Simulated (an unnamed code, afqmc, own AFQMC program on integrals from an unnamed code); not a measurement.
# CHO: results and run times by method

CHO has 3 atoms, and is taken here as neutral and with spin multiplicity 4, which need not be its ground state.

Neighbour distances: C–O 1.26 Å, O–H 0.98 Å. Single points, run with the unnamed code. Settings: unrestricted.

| Method | Basis | Energy (hartree) | Correlation energy (hartree) | Wall time | Hardware | Notes |
| --- | --- | --- | --- | --- | --- | --- |
| PBE | cc-pVDZ (33 functions) | −113.51940 | – | 0.40 s | 1 thread, AMD EPYC 7R13 (Zen 3) |  |
| B97M-V | cc-pVDZ (33 functions) | −113.62290 | – | 1.2 s | 1 thread, AMD EPYC 7R13 (Zen 3) |  |
| r²SCAN | cc-pVDZ (33 functions) | −113.60350 | – | 0.70 s | 1 thread, AMD EPYC 7R13 (Zen 3) |  |
| HF | cc-pVDZ (33 functions) | −113.10988 | – | 1.6 s | 1 thread, AMD EPYC 7R13 (Zen 3) |  |
| B3LYP | cc-pVDZ (33 functions) | −113.64486 | – | 0.43 s | 1 thread, AMD EPYC 7R13 (Zen 3) |  |
| PBE0 | cc-pVDZ (33 functions) | −113.52800 | – | 0.40 s | 1 thread, AMD EPYC 7R13 (Zen 3) |  |
| ωB97M-V | cc-pVDZ (33 functions) | −113.60407 | – | 1.3 s | 1 thread, AMD EPYC 7R13 (Zen 3) |  |
| B2PLYP | cc-pVDZ (33 functions) | −113.54331 | – | 0.48 s | 1 thread, AMD EPYC 7R13 (Zen 3) | 2 frozen orbitals |
| RPA@PBE | cc-pVDZ (33 functions) | −113.48270 | −0.39199 | 0.54 s | 1 thread, AMD EPYC 7R13 (Zen 3) | 2 frozen orbitals |
| CCSD(T) | cc-pVDZ (33 functions) | −113.36881 | −0.25894 | 0.73 s | 1 thread, AMD EPYC 7R13 (Zen 3) | 2 frozen orbitals |
| CCSD(T) | def2-QZVPP (144 functions) | −113.51008 | −0.35361 | 14 s | 1 × NVIDIA H100 + 1 thread, AMD EPYC 7R13 (Zen 3) | 2 frozen orbitals |
| CCSDT(Q) | cc-pVDZ (33 functions) | −113.36981 | −0.25993 | 9.5 s | 1 thread, AMD EPYC 7R13 (Zen 3) | 2 frozen orbitals |
| CCSDTQ | cc-pVDZ (33 functions) | −113.36975 | −0.25987 | 29 s | 1 × NVIDIA H100 + 2 threads, AMD EPYC 7R13 (Zen 3) | 2 frozen orbitals |

No ratio to PBE/cc-pVDZ is drawn for the higher levels, because of different hardware or settings or searches for a lower state. CCSDTQ/cc-pVDZ lies 0.94 millihartree below CCSD(T)/cc-pVDZ.

The geometry is the same as above. Single point, run with afqmc (an in-house AFQMC program). Settings: cc-pVQZ (140 functions); unrestricted; 11 correlated electrons; integrals made beforehand. AFQMC/CISD (phaseless, with the CISD trial state; statistical error 0.19 millihartree) result: energy −113.50912 hartree.

The AFQMC/CISD/cc-pVQZ run was launched with `afqmc ham --method phaseless --trial cisd --walkers 200 --populations 10 --least-time 60 --time-step 0.005 --steps-per-block 50 --equilibration-blocks 28 --max-blocks 4000 --target-error 0.0002 --factor-cut 1e-05 --start spin_pure --seed 3671 --release-times 0.24,0.51,0.99,1.62,2.4 --release-step 0.03 --release-every 3 --taylor-order 6`.

Each time is the wall time of a single run on a shared host, where other jobs can slow it. Other jobs may have used the GPU too. The unnamed code was a development build of December 2026, and later builds may differ in speed. Unless noted, its times include a search for a lower state from other starts. The results hold for the settings shown, and need not be converged.
